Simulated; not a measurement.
# The cost of calculations on InAlNH3Cl

InAlNH3Cl has 7 atoms, and is taken here with a charge of −1 and with spin multiplicity 3, which need not be its ground state. A run at the PBE0/def2-TZVPD level (209 basis functions) finished in 15 s, on 2 threads of an Intel Xeon 6975P-C (Granite Rapids). Every run below took under a minute.

Neighbour distances include: In–Al 3.00 Å, In–N 2.11 Å, Al–Cl 2.25 Å, Al–N 1.82 Å. Single point, run with an electronic-structure code. Settings: def2-TZVPD (209 functions); unrestricted; core potential. PBE0 took 15 s on 2 threads of an Intel Xeon 6975P-C (Granite Rapids). Result: energy −949.12311 hartree.

Another geometry was used too. Neighbour distances include: In–Al 2.90 Å, In–N 2.07 Å, Al–Cl 2.09 Å, Al–N 1.81 Å. Single point, run with an electronic-structure code. Settings: def2-SVPD (127 functions); unrestricted; no search from other starts; core potential. r²SCAN-D4 took 3.9 s on 2 threads of an Intel Xeon 6975P-C (Granite Rapids). Result: energy −949.12002 hartree.

The highest filled level lies above zero in at least one run, where the extra charge is then held only by the finite basis.

The PBE0/def2-TZVPD run was launched with `dft run input.yaml --threads 2 --pin off --max-ram 4350MiB --events-out events.jsonl --progress --plain --runs-dir runs`.

Each time is the wall time of a single run on a shared host, where other jobs can slow it. The times of the program are those of a development build of December 2026. Unless noted, its times include a search for a lower state from other starts. Results belong to these settings; their convergence is not shown here.
